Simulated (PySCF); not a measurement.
What KT2 and PBE0 cost for C5H13B

C5H13B (SMILES CCB(C)CC) has 19 atoms, and is taken here as neutral and with spin multiplicity 1. An NMR calculation at the PBE0/pcSseg-1 level (167 basis functions) finished in 33 s in PySCF, on 1 thread of an Intel Xeon. Every run below took under a minute.

Neighbour distances: C–C 1.54 Å, B–C 1.57 to 1.58 Å, C–H 1.10 to 1.11 Å. NMR calculations, run with PySCF 2.14.0 (with in-house routines). Settings: pcSseg-1 (167 functions); density fitting. Each run used 1 thread of an Intel Xeon.

Method  Mean C shielding (ppm)  Mean H shielding (ppm)  HOMO–LUMO gap (eV)  Wall time  Notes
KT2     167.7                   30.20                   5.20                37 s
PBE0    169.5                   30.32                   7.57                33 s       also field gradients and fields on a grid

No ratio is drawn from the two times, since the runs differ in settings.

Times are wall-clock times, each measured once on a host shared with other jobs, which makes it rough. The results hold for the settings shown, and need not be converged.
